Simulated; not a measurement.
# What r²SCAN and CCSD(T) cost for C2H10AsGa

C2H10AsGa (SMILES C[AsH+](C)[GaH3-]) has 14 atoms, and is taken here as neutral and with spin multiplicity 1. A run at the CCSD(T)/def2-SVP level (142 basis functions) took 49 s, on 2 threads of an Arm Neoverse V1.

Neighbour distances include: Ga–As 2.58 Å, C–As 1.94 Å, As–H 1.51 Å, Ga–H 1.58 Å. Single points, computed with an electronic-structure code. Each run used 2 threads of an Arm Neoverse V1.

| Method | Basis | Energy (hartree) | Correlation energy (hartree) | Wall time | Notes |
| --- | --- | --- | --- | --- | --- |
| MP2 | def2-TZVPP (298 functions) | −4239.91420 | −0.89717 | 13 s | 20 frozen orbitals |
| CCSD(T) | def2-SVP (142 functions) | −4239.23849 | −0.84070 | 49 s | 20 frozen orbitals |

No cost ratio is given, since the runs differ in settings.

Another geometry was used too. Neighbour distances include: Ga–As 2.64 Å, C–As 1.96 Å, As–H 1.50 Å, Ga–H 1.55 to 1.56 Å. Single point, run with an electronic-structure code. Settings: def2-SVP (142 functions); no search from other starts. r²SCAN-D4 took 3.6 s on 2 threads of an Arm Neoverse V1. Result: energy −4242.28894 hartree, HOMO–LUMO gap 5.88 eV.

The CCSD(T)/def2-SVP run was launched with `dft run input.yaml --threads 2 --pin off --max-ram 6090MiB --events-out events.jsonl --progress --plain --runs-dir runs`.

Each time is the wall time of a single run on a shared host, where other jobs can slow it. The times of the program are those of a development build of December 2026. Unless noted, its times include a search for a lower state from other starts. Results belong to these settings; their convergence is not shown here.
